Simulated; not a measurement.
# The cost of calculations on VHF3

VHF3 has 5 atoms, and is taken here with a charge of −1 and with spin multiplicity 3, which need not be its ground state. A run at the PBE0-D4/def2-TZVPD level (177 basis functions) took 3.5 s, on 4 threads of an Arm Neoverse V2, building on an earlier run. Every run below took under ten seconds.

Neighbour distances: V–F 1.71 to 1.73 Å, V–H 1.60 Å. Single points, computed with an electronic-structure code. Settings: def2-TZVPD (177 functions); unrestricted; no search from other starts; started from an earlier run. Hardware for each run: 4 threads of an Arm Neoverse V2.
- PBE-D4: 2.2 s; energy −1243.98418 hartree
- r²SCAN-D4: 4.9 s; energy −1244.34384 hartree
- PBE0-D4: 3.5 s; energy −1243.98929 hartree

No ratio to PBE-D4 is drawn for r²SCAN-D4 or PBE0-D4, because of a start from an earlier run. The highest filled level lies above zero in at least one run, where the extra charge is then held only by the finite basis.

The PBE0-D4 run was launched with `dft run in.yaml --threads 4 --pin off --events-out ev --progress --plain --max-ram 3916MiB`.

Each time is the wall time of a single run on a host shared with other jobs, which makes it rough. The times of the program are those of a development build of December 2026. Results belong to these settings; their convergence is not shown here.
